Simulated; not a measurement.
# The cost of calculations on SnSiH2SF

SnSiH2SF has 6 atoms, and is taken here as neutral and with spin multiplicity 2. A run at the CCSD(T)/def2-SVP level (86 basis functions) needed 19 s, on 2 threads of an Arm Neoverse V1. Every run below took under a minute.

Neighbour distances include: Sn–S 2.59 Å, Sn–Si 2.96 Å, Si–S 2.07 Å, Si–F 1.62 Å. Single points, run with an electronic-structure code. Settings: unrestricted; core potential. Hardware for each run: 2 threads of an Arm Neoverse V1.

| Method | Basis | Energy (hartree) | Correlation energy (hartree) | Dipole (D) | Wall time | Notes |
| --- | --- | --- | --- | --- | --- | --- |
| PBE0 | def2-TZVPD (203 functions) | −1002.85631 | – | 2.36 | 15 s | also forces |
| MP2 | def2-TZVPP (193 functions) | −1001.43861 | −0.83610 | – | 14 s | 15 frozen orbitals |
| CCSD(T) | def2-SVP (86 functions) | −1000.75527 | −0.53882 | – | 19 s | 15 frozen orbitals |

No ratio to PBE0/def2-TZVPD is drawn for MP2/def2-TZVPP or CCSD(T)/def2-SVP, since the runs differ in settings.

The CCSD(T)/def2-SVP run was launched with `dft run input.yaml --threads 2 --pin off --max-ram 4350MiB --events-out events.jsonl --progress --plain --runs-dir runs`.

Each time is the wall time of a single run on a shared host, where other jobs can slow it. The times of the program are those of a development build of December 2026. Unless noted, its times include a search for a lower state from other starts. Results belong to these settings; their convergence is not shown here.
